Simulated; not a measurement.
# La3: results and run times by method

La3 has 3 atoms, and is taken here with a charge of −1 and with spin multiplicity 1. A run at the CCSD(T)/def2-TZVPPD level (177 basis functions) finished in 44 s, on 4 threads of an Intel Xeon at 2.6 GHz, building on an earlier run. Every run below took under a minute.

Neighbour distances: La–La 3.37 Å. Single points, computed with an electronic-structure code. Settings: no search from other starts; core potential; started from an earlier run. Hardware for each run: 4 threads of an Intel Xeon at 2.6 GHz.

| Method | Basis | Energy (hartree) | Correlation energy (hartree) | HOMO–LUMO gap (eV) | Wall time | Notes |
| --- | --- | --- | --- | --- | --- | --- |
| PBE-D4 | def2-TZVPD (129 functions) | −94.69080 | – | 0.36 | 1.8 s |  |
| r²SCAN-D4 | def2-TZVPD (129 functions) | −94.64081 | – | 0.46 | 4.0 s |  |
| CAM-B3LYP-D4 | def2-TZVPD (129 functions) | −94.44495 | – | 3.11 | 4.5 s |  |
| HSE06-D4 | def2-TZVPD (129 functions) | −94.60217 | – | 0.83 | 2.2 s |  |
| ωB97M-V | def2-TZVPD (129 functions) | −94.31386 | – | 4.15 | 14 s |  |
| PBE-QIDH | def2-TZVPD (129 functions) | −94.37258 | – | – | 5.5 s | no frozen orbitals |
| MP2 | def2-TZVPD (129 functions) | −93.98230 | −0.72883 | – | 4.5 s | no frozen orbitals |
| RPA@PBE | def2-TZVPD (129 functions) | −94.28271 | −1.08691 | – | 6.0 s | no frozen orbitals |
| CCSD(T) | def2-TZVPPD (177 functions) | −94.13301 | −0.87635 | – | 44 s | no frozen orbitals |

No ratio to PBE-D4/def2-TZVPD is drawn for the higher levels, because of different settings or a start from an earlier run. The highest filled level lies above zero in at least one run, where the extra charge is then held only by the finite basis. The T1 diagnostic reaches 0.086, so coupled cluster is less dependable here than usual.

The CCSD(T)/def2-TZVPPD run was launched with `dft run in.yaml --threads 4 --pin off --events-out ev --progress --plain --max-ram 3916MiB`.

Each time is the wall time of a single run on a host shared with other jobs, which makes it rough. The times of the program are those of a development build of December 2026. Results belong to these settings; their convergence is not shown here.
